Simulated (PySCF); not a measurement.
# How long does CAM-B3LYP take for C3H12GdNO3?

C3H12GdNO3 has 20 atoms, and is taken here with a charge of −1 and with spin multiplicity 1. A run at the CAM-B3LYP level (189 basis functions) needed 21 s in PySCF, on 4 threads of an Arm Neoverse V2, building on an earlier run. Every run below took under a minute.

Neighbour distances include: Gd–O 2.30 Å, Gd–N 2.74 Å, C–O 1.35 Å, N–H 1.02 Å. Single points with forces, run with PySCF 2.14.0. Settings: Gd lcecp-0-SVP with ECP54, O def2-SVP, C def2-SVP, H def2-SVP, N def2-SVP (189 functions); density fitting; 8 f electrons in the core, outside the multiplicity; started from an earlier run. Hardware for each run: 4 threads of an Arm Neoverse V2.

| Method | Energy (hartree) | HOMO–LUMO gap (eV) | Wall time |
| --- | --- | --- | --- |
| revPBE | −431.61129 | 2.52 | 14 s |
| CAM-B3LYP | −431.49951 | 6.60 | 21 s |

No cost ratio is given, because of a start from an earlier run.

The CAM-B3LYP run was launched with `OMP_NUM_THREADS=4 python run.py`.

Times are wall-clock times, each measured once on a shared host, where other jobs can slow it. The results hold for the settings shown, and need not be converged.
